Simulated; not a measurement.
# What PBE and CCSD(T) cost for Si2HCl

Si2HCl has 4 atoms, and is taken here as neutral and with spin multiplicity 1. A run at the CCSD(T)/def2-TZVPP level (140 basis functions) took 9.0 s, on 2 threads of an Arm Neoverse V2. Every run below took under ten seconds.

Neighbour distances: Si–Cl 2.54 Å, Si–Si 2.24 Å, Cl–H 1.30 Å. Single points, computed with an electronic-structure code. Settings: def2-TZVPP (140 functions). Each run used 2 threads of an Arm Neoverse V2.

| Method | Energy (hartree) | Correlation energy (hartree) | HOMO–LUMO gap (eV) | Wall time | Notes |
| --- | --- | --- | --- | --- | --- |
| PBE-D4 | −1039.20677 | – | – | 1.2 s |  |
| r²SCAN-D4 | −1039.58592 | – | – | 2.7 s |  |
| B3LYP-D4 | −1039.73737 | – | – | 1.6 s |  |
| PBE0-D4 | −1039.28547 | – | 2.97 | 1.6 s |  |
| ωB97M-V | −1039.61705 | – | – | 6.5 s |  |
| CCSD(T) | −1038.29235 | −0.47161 | – | 9.0 s | 15 frozen orbitals |

With matching settings and hardware, r²SCAN-D4 took about 2.2 times as long as PBE-D4, ωB97M-V about 5.2 times and CCSD(T) about 7.2 times.

The CCSD(T) run was launched with `dft run in.yaml --threads 2 --pin off --events-out ev --progress --plain --max-ram 4352MiB`.

Times are wall-clock times, each measured once on a host shared with other jobs, which makes it rough. The times of the program are those of a development build of December 2026. Unless noted, its times include a search for a lower state from other starts. The results hold for the settings shown, and need not be converged.
